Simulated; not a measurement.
# Pb2Te4 at 3 levels of theory: results, times and hardware

Pb2Te4 has 6 atoms, and is taken here as neutral and with spin multiplicity 3, which need not be its ground state. A run at the PBE0-D4/def2-TZVP level (300 basis functions) needed 3.8 min, on 4 threads of an Arm Neoverse V2.

Neighbour distances: Pb–Te 3.02 to 3.17 Å, Te–Te 2.76 to 3.33 Å. Single points, run with an electronic-structure code. Settings: def2-TZVP (300 functions); unrestricted; no search from other starts; core potential. Each one ran with 4 threads of an Arm Neoverse V2.
- PBE-D4 (started from an earlier run): 24 s; energy −1458.15337 hartree
- r²SCAN-D4 (started from an earlier run): 1.8 min; energy −1458.68329 hartree
- PBE0-D4: 3.8 min; energy −1458.13732 hartree

No ratio to PBE-D4 is drawn for r²SCAN-D4 or PBE0-D4, because of different settings or a start from an earlier run.

The PBE0-D4 run was launched with `dft run in.yaml --threads 4 --pin off --events-out ev --progress --plain --max-ram 6963MiB`.

Each time is the wall time of a single run on a shared host, where other jobs can slow it. The times of the program are those of a development build of December 2026. Results belong to these settings; their convergence is not shown here.
